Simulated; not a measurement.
# How long does PBE0 take for C7H4ClF?

C7H4ClF (SMILES Fc1c(Cl)ccc2c1C2) has 13 atoms, and is taken here as neutral and with spin multiplicity 3, which need not be its ground state. A run at the PBE0/def2-SVPD level (222 basis functions) finished in 68 s, on 2 threads of an AMD EPYC 7R43 (Zen 3). Every run below took under five minutes.

Neighbour distances: C–Cl 1.74 Å, C–F 1.34 Å, C–C 1.37 to 1.51 Å, C–H 1.10 to 1.11 Å. Single point, run with an electronic-structure code. Settings: def2-SVPD (222 functions); unrestricted. PBE0 took 68 s on 2 threads of an AMD EPYC 7R43 (Zen 3). Result: energy −828.00193 hartree.

Another geometry was used too. Neighbour distances: C–Cl 1.73 Å, C–F 1.34 Å, C–C 1.35 to 1.49 Å, C–H 1.08 Å. Single point, computed with an electronic-structure code. Settings: def2-SVP (150 functions); unrestricted; no search from other starts. r²SCAN-D4 took 15 s on 2 threads of an AMD EPYC 7R43 (Zen 3). Result: energy −828.31283 hartree.

The PBE0/def2-SVPD run was launched with `dft run input.yaml --threads 2 --pin off --max-ram 5220MiB --events-out events.jsonl --progress --plain --runs-dir runs`.

Each time is the wall time of a single run on a host shared with other jobs, which makes it rough. The program was a development build of December 2026, and later builds may differ in speed. Unless noted, its times include a search for a lower state from other starts. Results belong to these settings; their convergence is not shown here.
